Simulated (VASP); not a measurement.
KOsBi6: results and run times by method

The system is a crystal of composition KOsBi6. A run at the r²SCAN level (8 atoms, 3×3×3 k mesh) needed 2.5 min in VASP, with 1 MPI rank on an Intel Xeon 6975P-C (Granite Rapids). Every run below took under five minutes.

Cell: 8 atoms, space group R-3, edges of 6.392 Å, angles of 97.2°, 31.80 Å³ per atom. Single points with forces, stress and fields on a grid, computed with VASP 6.6.1. Settings: plane waves to 520 eV with PAW (Bi_d, K_sv, Os); a 3×3×3 k mesh; no spin polarisation. Each one ran with 1 MPI rank on an Intel Xeon 6975P-C (Granite Rapids).

Method  Gap (eV)  Pressure (GPa)  Largest force (eV/Å)  Wall time
RPBE    none      26.7            9.169                 51 s
r²SCAN  none      24.3            8.864                 2.5 min

On like hardware and at like settings, r²SCAN took about 2.9 times as long as RPBE. The forces show that the atoms are well away from equilibrium. The time of r²SCAN includes a first step with PBE, which took 40 s.

Each step of the r²SCAN run was launched with:
    mpirun -np 1 vasp_std > vasp.out

Times are wall-clock times, each measured once on a shared host, where other jobs can slow it. The results hold for the settings shown, and need not be converged.
